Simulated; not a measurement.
# CdF2: results and run times by method

The system is a periodic cell of composition CdF2. A relaxation of cell and atoms at the r²SCAN+rVV10 level (6 atoms, 4×4×6 k mesh) needed 87 s, on 2 threads of an AMD EPYC (Zen 3).

Starting cell: 6 atoms, edges of 5.100, 5.121 and 3.501 Å, angles of 90°, 15.24 Å³ per atom. Relaxation of cell and atoms, run with an electronic-structure code. Settings: plane waves to 500 eV with PAW; a 4×4×6 k mesh; no spin polarisation. r²SCAN+rVV10 took 87 s on 2 threads of an AMD EPYC (Zen 3). Result: relaxed volume 15.06 Å³/atom, gap 3.50 eV.

Starting cell: 6 atoms, space group Pnnm, edges of 4.877, 4.973 and 3.248 Å, angles of 90°, 13.13 Å³ per atom. Relaxation of cell and atoms, run with an electronic-structure code. Further output: fields on a grid. Settings: plane waves to 420 eV with PAW; a 4×4×6 k mesh; no spin polarisation. PBEsol took 2.1 min on 2 threads of an AMD EPYC (Zen 3). Result: relaxed volume 15.24 Å³/atom, gap 2.78 eV.

The r²SCAN+rVV10 run was launched with `dft run input.yaml --threads 2 --pin off --max-ram 2211MiB --backend cpu --events-out ev --progress --plain --runs-dir out`.

Each time is the wall time of a single run on a host shared with other jobs, which makes it rough. The program was a development build of December 2026, and later builds may differ in speed. Gaps are read on the k mesh, which can miss the band edges. Results belong to these settings; their convergence is not shown here.
